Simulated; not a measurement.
# ScGa15N16: results and run times by method

The system is a periodic cell of composition ScGa15N16. A run at the HSE06 level (96 atoms, 1×1×1 k mesh) needed 41 s, on one NVIDIA GB300 GPU and 8 threads of an Arm Neoverse V2.

Cell: 96 atoms, space group P1, edges of 9.607, 11.090 and 10.397 Å, angles of 90°, 11.54 Å³ per atom. Single point with forces, populations and analysis of states, computed with an electronic-structure code. Settings: plane waves to 420 eV with PAW; a 1×1×1 k mesh; no spin polarisation. HSE06 took 41 s on one NVIDIA GB300 GPU and 8 threads of an Arm Neoverse V2. Result: gap 3.36 eV, largest force 0.206 eV/Å.

Starting cell: 96 atoms, space group P1, edges of 9.640, 11.131 and 10.283 Å, angles of 90°, 11.49 Å³ per atom. Relaxation of the atoms and part of the cell, run with an electronic-structure code. Further output: populations. Settings: plane waves to 420 eV with PAW; a 1×1×1 shifted k mesh; no spin polarisation; symmetry off. PBEsol took 13 s on one NVIDIA GB300 GPU and 8 threads of an Arm Neoverse V2. Result: relaxed volume 11.54 Å³/atom, gap 3.08 eV.

Each time is the wall time of a single run on a host shared with other jobs, which makes it rough. Other jobs may have used the GPU too. The times of the program are those of a development build of December 2026. Gaps are read on the k mesh, which can miss the band edges. The results hold for the settings shown, and need not be converged.
